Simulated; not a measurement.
# BNH2OClF at 4 levels of theory: results, times and hardware

BNH2OClF (SMILES NOB(F)Cl) has 7 atoms, and is taken here as neutral and with spin multiplicity 1. A run at the MP2/def2-TZVPP level (194 basis functions) took 3.0 s, on 1 thread of an Intel Xeon 6975P-C (Granite Rapids). Every run below took under ten seconds.

Neighbour distances include: B–Cl 1.75 Å, N–O 1.44 Å, B–F 1.32 Å, B–O 1.35 Å. Single points, run with an electronic-structure code. Each run used 1 thread of an Intel Xeon 6975P-C (Granite Rapids).
- PBE0 (def2-TZVPD, 218 functions; also forces): 6.0 s; energy −715.86750 hartree, HOMO–LUMO gap 8.13 eV, dipole 2.76 D
- MP2 (def2-TZVPP, 194 functions; 9 frozen orbitals): 3.0 s; energy −715.29228 hartree, correlation energy −0.97596 hartree
- CCSD(T) (def2-SVP, 84 functions; 9 frozen orbitals): 3.9 s; energy −714.64474 hartree, correlation energy −0.79783 hartree

No ratio to PBE0/def2-TZVPD is drawn for MP2/def2-TZVPP or CCSD(T)/def2-SVP, since the runs differ in settings.

Another geometry was used too. Neighbour distances include: B–Cl 1.74 Å, N–O 1.42 Å, B–F 1.32 Å, B–O 1.32 Å. Single point, computed with an electronic-structure code. Settings: def2-SVP (84 functions); no search from other starts. r²SCAN-D4 took 0.90 s on 1 thread of an Intel Xeon 6975P-C (Granite Rapids). Result: energy −715.66876 hartree.

The MP2/def2-TZVPP run was launched with `dft run input.yaml --threads 1 --pin off --max-ram 2610MiB --events-out events.jsonl --progress --plain --runs-dir runs`.

Times are wall-clock times, each measured once on a host shared with other jobs, which makes it rough. The times of the program are those of a development build of December 2026. Unless noted, its times include a search for a lower state from other starts. The results hold for the settings shown, and need not be converged.
